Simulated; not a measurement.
# Cs2MgSe2 at 2 levels of theory: results, times and hardware

The system is a crystal of composition Cs2MgSe2. A relaxation of cell and atoms at the r²SCAN+rVV10 level (5 atoms, 8×8×8 k mesh) took 3.1 min, on 2 threads of an Arm Neoverse V1. Every run below took under five minutes.

Starting cell: 5 atoms, space group I4/mmm, edges of 12.406 Å, angles of 161.2°, 161.2° and 26.8°, 39.81 Å³ per atom. Relaxation of cell and atoms, computed with an electronic-structure code. Settings: plane waves to 500 eV with PAW; an 8×8×8 k mesh; no spin polarisation. r²SCAN+rVV10 took 3.1 min on 2 threads of an Arm Neoverse V1. Result: relaxed volume 41.13 Å³/atom, no gap.

Starting cell: 5 atoms, space group I4/mmm, edges of 8.414 Å, angles of 146.3°, 146.3° and 48.4°, 36.51 Å³ per atom. Relaxation of cell and atoms, run with an electronic-structure code. Settings: plane waves to 420 eV with PAW; a 6×6×6 k mesh; no spin polarisation. PBEsol took 2.6 min on 2 threads of an Arm Neoverse V1. Result: relaxed volume 39.81 Å³/atom, no gap.

The r²SCAN+rVV10 run was launched with `dft run input.yaml --threads 2 --pin off --max-ram 2211MiB --backend cpu --events-out ev --progress --plain --runs-dir out`.

Each time is the wall time of a single run on a shared host, where other jobs can slow it. The program was a development build of December 2026, and later builds may differ in speed. Results belong to these settings; their convergence is not shown here.
